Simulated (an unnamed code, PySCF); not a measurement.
# What r²SCAN cost for C6H4

C6H4 (SMILES C#CC1=CC1=C) has 10 atoms, and is taken here as neutral and with spin multiplicity 1.

Neighbour distances: C–C 1.21 to 1.47 Å, C–H 1.05 to 1.08 Å. Single points, run with the unnamed code. Each one ran with 2 threads of an Intel Xeon at 2.5 GHz (Skylake/Cascade Lake).
- r²SCAN-D4 (def2-SVP, 104 functions; no search from other starts): 3.0 s; energy −230.54026 hartree
- HF (STO-3G, 34 functions): 0.44 s; energy −226.49109 hartree

No cost ratio is given, since the runs differ in settings.

Neighbour distances: C–C 1.21 to 1.47 Å, C–H 1.05 to 1.08 Å. NMR calculation with field gradients and a triplet excitation, run with PySCF 2.14.0 (with in-house routines). Settings: pcSseg-1 (122 functions); density fitting; PBE0. Result: mean C shielding 76.7 ppm, mean H shielding 26.53 ppm, HOMO–LUMO gap 4.46 eV.

The r²SCAN-D4/def2-SVP run was launched with `dft run input.yaml --threads 2 --pin off --max-ram 4350MiB --events-out events.jsonl --progress --plain --runs-dir runs`.

Times are wall-clock times, each measured once on a shared host, where other jobs can slow it. The unnamed code was a development build of December 2026, and later builds may differ in speed. Unless noted, its times include a search for a lower state from other starts. Results belong to these settings; their convergence is not shown here.
